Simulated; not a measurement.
The cost of calculations on V2B2

V2B2 has 4 atoms, and is taken here with a charge of +1 and with spin multiplicity 2. A run at the PBE0-D4/def2-TZVP level (152 basis functions) finished in 5.0 s, on 4 threads of an AMD EPYC 9R45 (Zen 5), building on an earlier run. Every run below took under ten seconds.

Neighbour distances: V–V 1.80 Å, V–B 2.12 Å, B–B 1.54 Å. Single points, run with an electronic-structure code. Settings: def2-TZVP (152 functions); unrestricted; no search from other starts; started from an earlier run. Each one ran with 4 threads of an AMD EPYC 9R45 (Zen 5).

Method     Energy (hartree)  Wall time
PBE-D4     −1936.77110       1.6 s
r²SCAN-D4  −1937.16259       8.5 s
PBE0-D4    −1936.71536       5.0 s

No ratio to PBE-D4 is drawn for r²SCAN-D4 or PBE0-D4, because of a start from an earlier run. ⟨S²⟩ of the unrestricted determinant reaches 1.50, against 0.75 for a pure spin state.

The PBE0-D4 run was launched with:
    dft run in.yaml --threads 4 --pin off --events-out ev --progress --plain --max-ram 3916MiB

Times are wall-clock times, each measured once on a shared host, where other jobs can slow it. The program was a development build of December 2026, and later builds may differ in speed. The results hold for the settings shown, and need not be converged.
